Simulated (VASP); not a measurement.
# Timings for Sr3CdSe4: PBE and r²SCAN

The system is a crystal of composition Sr3CdSe4. A run at the r²SCAN level (8 atoms, 4×4×4 k mesh) finished in 4.7 min in VASP, with 1 MPI rank on an AMD EPYC (Zen 5).

Cell: 8 atoms, space group Pm-3m, edges of 6.154 Å, angles of 90°, 29.13 Å³ per atom. Single points, computed with VASP 6.6.1. Settings: a 4×4×4 k mesh; no spin polarisation. Each one ran with 1 MPI rank on an AMD EPYC (Zen 5).

| Method | Basis | Gap (eV) | Pressure (GPa) | Wall time | Notes |
| --- | --- | --- | --- | --- | --- |
| PBE | PAW (Cd, Se, Sr_sv), 500 eV | none | 0.9 | 90 s |  |
| r²SCAN | PAW (Cd, Se, Sr_sv), 550 eV | none | 0.1 | 4.7 min | also fields on a grid |

No cost ratio is given, since the runs differ in settings. The time of r²SCAN includes a first step with PBE, which took 93 s.

Starting cell: 8 atoms, space group Pm-3m, edges of 6.186 Å, angles of 90°, 29.59 Å³ per atom. Relaxation of cell and atoms, run with VASP 6.6.1. Settings: plane waves to 550 eV with PAW (Cd, Se, Sr_sv); a 4×4×4 k mesh; no spin polarisation. r²SCAN took 16 min with 1 MPI rank on an Intel Xeon. Result: relaxed volume 29.21 Å³/atom, no gap.

The time of r²SCAN includes a first relaxation with PBE, which took 3.6 min.

Each step of the r²SCAN (single point) run was launched with `mpirun -np 1 vasp_std > vasp.out`.

Each time is the wall time of a single run on a host shared with other jobs, which makes it rough. The results hold for the settings shown, and need not be converged.
